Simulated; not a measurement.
# The cost of calculations on InSiO2Cl

InSiO2Cl has 5 atoms, and is taken here as neutral and with spin multiplicity 1. A run at the r²SCAN-D4/def2-SVP level (90 basis functions) took 6.9 s, on 1 thread of an AMD EPYC (Zen 3).

Neighbour distances: In–Cl 2.40 Å, Si–O 1.49 Å. No bond of normal length joins InCl and SiO2, which come within 3.46 Å. Single points, run with an electronic-structure code. Each run used 1 thread of an AMD EPYC (Zen 3).

| Method | Basis | Energy (hartree) | HOMO–LUMO gap (eV) | Wall time | Notes |
| --- | --- | --- | --- | --- | --- |
| r²SCAN-D4 | def2-SVP (90 functions) | −1089.93821 | 3.34 | 6.9 s | no search from other starts; core potential |
| HF | STO-3G (55 functions) | −6570.65910 | – | 2.3 s |  |

No ratio is drawn from the two times, since the runs differ in settings.

The r²SCAN-D4/def2-SVP run was launched with `dft run input.yaml --threads 1 --pin off --max-ram 2610MiB --events-out events.jsonl --progress --plain --runs-dir runs`.

Times are wall-clock times, each measured once on a shared host, where other jobs can slow it. The program was a development build of December 2026, and later builds may differ in speed. Unless noted, its times include a search for a lower state from other starts. The results hold for the settings shown, and need not be converged.
